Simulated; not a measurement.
# How long does CAM-B3LYP take for GaH2Cl?

GaH2Cl has 4 atoms, and is taken here as neutral and with spin multiplicity 1. A geometry optimisation at the CAM-B3LYP/def2-SVP level (60 basis functions) took 33 s, on 1 thread of an Arm Neoverse V2.

Neighbour distances at the start: Ga–Cl 2.22 Å, H–H 0.72 Å. No bond of normal length joins GaCl and H2, which come within 2.77 Å. Geometry optimisation, computed with an electronic-structure code. Settings: def2-SVP (60 functions). CAM-B3LYP took 33 s on 1 thread of an Arm Neoverse V2. Result: energy −2386.02347 hartree, dipole 2.25 D.

Neighbour distances at the start: Ga–Cl 2.24 Å, H–H 0.71 Å. No bond of normal length joins GaCl and H2, which come within 2.78 Å. Geometry optimisation, run with an electronic-structure code. Settings: def2-SVP (60 functions). HF took 13 s on 1 thread of an Arm Neoverse N1. Result: energy −2383.55488 hartree, dipole 2.26 D.

The CAM-B3LYP run was launched with `dft run input.yaml --threads 1 --pin off --max-ram 2048MiB --backend cpu --events-out ev --progress --plain --runs-dir out`.

Each time is the wall time of a single run on a host shared with other jobs, which makes it rough. The program was a development build of December 2026, and later builds may differ in speed. Unless noted, its times include a search for a lower state from other starts. Results belong to these settings; their convergence is not shown here.
